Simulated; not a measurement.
# What LDA and CCSD(T) cost for C4H8ClHfNO

C4H8ClHfNO has 16 atoms, and is taken here as neutral and with spin multiplicity 1. A run at the CCSD(T)/def2-TZVPP level (396 basis functions) took 43 s, on one NVIDIA H100 GPU and 2 threads of an AMD EPYC 7R13 (Zen 3).

Neighbour distances include: Hf–Cl 2.37 Å, Hf–O 1.91 Å, Hf–N 2.00 Å, Hf–C 2.20 to 2.91 Å. Single points, computed with an electronic-structure code. Settings: core potential. Each one ran with one NVIDIA H100 GPU and 2 threads of an AMD EPYC 7R13 (Zen 3).

| Method | Basis | Energy (hartree) | Correlation energy (hartree) | HOMO–LUMO gap (eV) | Dipole (D) | Wall time | Notes |
| --- | --- | --- | --- | --- | --- | --- | --- |
| LDA | def2-TZVPP (396 functions) | −791.64452 | – | 3.52 | – | 3.8 s |  |
| BLYP-D4 | def2-TZVPP (396 functions) | −795.60738 | – | 3.65 | – | 4.4 s |  |
| B97M-V | def2-TZVPP (396 functions) | −795.56753 | – | 4.12 | – | 7.5 s |  |
| r²SCAN-D4 | def2-TZVPP (396 functions) | −795.53719 | – | 4.03 | 2.69 | 6.0 s | also forces |
| CAM-B3LYP-D4 | def2-TZVPP (396 functions) | −795.54868 | – | 8.09 | – | 4.8 s |  |
| HSE06-D4 | def2-TZVPP (396 functions) | −795.18229 | – | 4.91 | – | 4.1 s |  |
| PBE0-D4 | def2-TZVPP (396 functions) | −795.20737 | – | 5.68 | – | 3.9 s |  |
| B2PLYP | def2-TZVPP (396 functions) | −795.24183 | – | – | – | 4.9 s | 11 frozen orbitals |
| MP2 | def2-QZVPP (733 functions) | −794.48102 | −1.75777 | – | – | 7.5 s | 11 frozen orbitals |
| RPA@PBE | def2-TZVPP (396 functions) | −795.14195 | −2.54583 | – | – | 9.0 s | 11 frozen orbitals |
| CCSD(T) | def2-TZVPP (396 functions) | −794.42948 | −1.73238 | – | – | 43 s | 11 frozen orbitals |

No ratio to LDA/def2-TZVPP is drawn for the higher levels, because of different settings or a GPU on a shared host.

The CCSD(T)/def2-TZVPP run was launched with `dft run in.yaml --threads 2 --pin off --events-out ev --progress --plain --max-ram 22528MiB --backend cuda --devices 0, --max-vram 18GiB`.

Times are wall-clock times, each measured once on a host shared with other jobs, which makes it rough. Other jobs may have used the GPU too. The times of the program are those of a development build of December 2026. Unless noted, its times include a search for a lower state from other starts. The results hold for the settings shown, and need not be converged.
